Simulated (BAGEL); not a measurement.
# C2H4BFN at 3 levels of theory: results, times and hardware

C2H4BFN (SMILES N#C[BH2-]CF) has 9 atoms, and is taken here with a charge of −1 and with spin multiplicity 1. A run at the B3LYP/6-31G* level (78 basis functions) finished in 8.7 s in BAGEL, on 1 thread of an Intel Xeon Platinum 8581C (Emerald Rapids).

Neighbour distances include: C–F 1.41 Å, C–N 1.16 Å, B–C 1.56 to 1.65 Å, C–H 1.10 Å. Single points, computed with BAGEL 1.2.2. Settings: 6-31G* (78 functions); density fitting with qzvpp-jkfit. Hardware for each run: 1 thread of an Intel Xeon Platinum 8581C (Emerald Rapids).

| Method | Energy (hartree) | HOMO–LUMO gap (eV) | Wall time |
| --- | --- | --- | --- |
| HF | −256.65896 | 16.68 | 1.1 s |
| B3LYP | −258.09962 | 8.70 | 8.7 s |
| PBE0 | −257.80312 | 9.18 | 9.3 s |

No ratio to HF is drawn for B3LYP or PBE0, because of a very short run.

The B3LYP run was launched with `BAGEL_NUM_THREADS=1 BAGEL job.json > job.out`.

Times are wall-clock times, each measured once on a host shared with other jobs, which makes it rough. Results belong to these settings; their convergence is not shown here.
